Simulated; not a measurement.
# CHBClIn2 at 2 levels of theory: results, times and hardware

CHBClIn2 (SMILES ClB[C]([In])[In]) has 6 atoms, and is taken here as neutral and with spin multiplicity 2. A run at the CCSD(T)/def2-SVP level (103 basis functions) took 64 s, on 2 threads of an Arm Neoverse V1. Every run below took under five minutes.

Neighbour distances: In–C 2.21 to 2.28 Å, B–Cl 1.84 Å, B–C 1.48 Å, B–H 1.21 Å. Single points, computed with an electronic-structure code. Settings: unrestricted; core potential. Each one ran with 2 threads of an Arm Neoverse V1.
- MP2 (def2-TZVPP, 218 functions; 15 frozen orbitals): 40 s; energy −902.07517 hartree, correlation energy −0.95916 hartree
- CCSD(T) (def2-SVP, 103 functions; 15 frozen orbitals): 64 s; energy −901.40887 hartree, correlation energy −0.52829 hartree

No ratio is drawn from the two times, since the runs differ in settings.

The CCSD(T)/def2-SVP run was launched with `dft run input.yaml --threads 2 --pin off --max-ram 4350MiB --events-out events.jsonl --progress --plain --runs-dir runs`.

Times are wall-clock times, each measured once on a host shared with other jobs, which makes it rough. The times of the program are those of a development build of December 2026. Unless noted, its times include a search for a lower state from other starts. The results hold for the settings shown, and need not be converged.
